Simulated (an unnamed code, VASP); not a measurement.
# La14YO24: results and run times by method

The system is a supercell of composition La14YO24 with a charge of −3 per cell. A run at the HSE06 level (39 atoms, 1×1×1 shifted k mesh) finished in 1.9 min in the unnamed code, on 8 threads of an Arm Neoverse V1.

Cell: 39 atoms, edges of 7.881, 7.881 and 12.376 Å, angles of 90°, 90° and 120°, 17.07 Å³ per atom. Single points with forces, run with the unnamed code. Settings: no spin polarisation. Hardware for each run: 8 threads of an Arm Neoverse V1.

| Method | Basis | k mesh | Gap (eV) | Largest force (eV/Å) | Wall time |
| --- | --- | --- | --- | --- | --- |
| LDA | PAW (an earlier set), 420 eV | 1×1×1 shifted | 3.50 | 0.347 | 7.2 s |
| PBE | PAW (an earlier set), 420 eV | 2×2×2 shifted | 3.60 | 0.150 | 23 s |
| r²SCAN | PAW (an earlier set), 500 eV | 1×1×1 shifted | 4.05 | 0.060 | 12 s |
| HSE06 | PAW (an earlier set), 420 eV | 1×1×1 shifted | 5.07 | 0.184 | 1.9 min |

At the same numerical settings on the same kind of machine, HSE06 took about 16 times as long as LDA. No ratio to LDA is drawn for r²SCAN, since the runs differ in settings. From LDA to HSE06 the gap goes from 3.50 to 5.07 eV.

Cell: 39 atoms, edges of 7.881, 7.881 and 12.376 Å, angles of 90°, 90° and 120°, 17.07 Å³ per atom. Its atoms' positions may differ from those above. Single points with forces and stress, run with VASP 6.6.1. Settings: a 1×1×1 k mesh; no spin polarisation.

| Method | Basis | Largest force (eV/Å) | Hardware | Notes |
| --- | --- | --- | --- | --- |
| PBE | PAW (La, O, Y_sv), 520 eV | 0.017 | 1 MPI rank, Intel Xeon |  |
| r²SCANh | PAW (La, O, Y_sv), 580 eV | 0.094 | 1 × NVIDIA H100 + 1 MPI rank, AMD EPYC 7R13 (Zen 3) | PRECFOCK = Fast; also fields on a grid |

The HSE06 run was launched with `dft run input.yaml --threads 8 --pin off --max-ram 18841MiB --backend cpu --events-out ev --progress --plain --runs-dir out`.

Each time is the wall time of a single run on a shared host, where other jobs can slow it. The times of the unnamed code are those of a development build of December 2026. Gaps lie between the cell's highest filled and lowest empty level on the k mesh. The 1×1×1 mesh is coarse, and a denser one would cost more. Results belong to these settings; their convergence is not shown here.
